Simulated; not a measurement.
# How long does CCSD(T) take for LiSiOF?

LiSiOF has 4 atoms, and is taken here as neutral and with spin multiplicity 1. A run at the CCSD(T)/def2-TZVPP level (123 basis functions) took 25 s, on 1 thread of an Intel Xeon at 2.5 GHz (Skylake/Cascade Lake).

Neighbour distances include: Si–F 1.82 Å, Si–O 1.61 Å, Li–Si 2.47 Å, Li–F 1.83 Å. Single points, computed with an electronic-structure code. Hardware for each run: 1 thread of an Intel Xeon at 2.5 GHz (Skylake/Cascade Lake).

| Method | Basis | Energy (hartree) | Correlation energy (hartree) | HOMO–LUMO gap (eV) | Dipole (D) | Wall time | Notes |
| --- | --- | --- | --- | --- | --- | --- | --- |
| PBE0 | def2-TZVPD (140 functions) | −471.99561 | – | 5.94 | 3.93 | 7.8 s | also forces |
| CCSD(T) | def2-TZVPP (123 functions) | −471.57783 | −0.66818 | – | – | 25 s | 7 frozen orbitals |

No ratio is drawn from the two times, since the runs differ in settings.

The CCSD(T)/def2-TZVPP run was launched with `dft run input.yaml --threads 1 --pin off --max-ram 2610MiB --events-out events.jsonl --progress --plain --runs-dir runs`.

Each time is the wall time of a single run on a shared host, where other jobs can slow it. The times of the program are those of a development build of December 2026. Unless noted, its times include a search for a lower state from other starts. The results hold for the settings shown, and need not be converged.
